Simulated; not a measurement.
# The cost of calculations on UYO4

The system is a periodic cell of composition UYO4. A run at the HSE06-D3(BJ) level (6 atoms, 4×4×2 k mesh) needed 27 s, on 8 threads of an Arm Neoverse V2, building on an earlier run. Every run below took under a minute.

Starting cell: 6 atoms, edges of 3.856, 3.856 and 5.490 Å, angles of 90°, 90° and 90.1°, 13.60 Å³ per atom. Relaxations at fixed volume, run with an electronic-structure code. Further output: populations. Settings: a 6×6×4 k mesh; spin-polarised; started from an earlier run. Each run used 8 threads of an Arm Neoverse V1.

| Method | Basis | Gap (eV) | Net moment (μB) | Wall time | Notes |
| --- | --- | --- | --- | --- | --- |
| PBEsol-D3(BJ)+U | PAW, 420 eV | 1.86 | 1.00 | 12 s | U = 4 eV on U |
| r²SCAN-D4+U | PAW, 500 eV | 1.72 | 1.00 | 30 s | U = 2 eV on U |

No cost ratio is given, since the runs differ in settings.

The cell is the same as at the start above. Single points with forces, stress, populations and fields on a grid, computed with an electronic-structure code. Settings: plane waves to 420 eV with PAW; a 4×4×2 k mesh; spin-polarised. Each one ran with 8 threads of an Arm Neoverse V2.

| Method | Gap (eV) | Pressure (GPa) | Largest force (eV/Å) | Net moment (μB) | Wall time | Notes |
| --- | --- | --- | --- | --- | --- | --- |
| PBE | none | −10.6 | 0.111 | 1.00 | 8.0 s |  |
| HSE06-D3(BJ) | 2.60 | −19.6 | 0.347 | 1.00 | 27 s | started from an earlier run; also DOS |

No ratio is drawn from the two times, since the runs differ in settings.

The HSE06-D3(BJ) run was launched with `dft run input.yaml --threads 8 --pin off --max-ram 12288MiB --backend cpu --events-out ev --progress --plain --runs-dir out`.

Times are wall-clock times, each measured once on a host shared with other jobs, which makes it rough. The times of the program are those of a development build of December 2026. With spin, its times can include a search for a lower state. Gaps are read on the k mesh, which can miss the band edges. The 4×4×2 mesh is coarse, and a denser one would cost more. Some runs may not have reached the lowest state. Results belong to these settings; their convergence is not shown here.
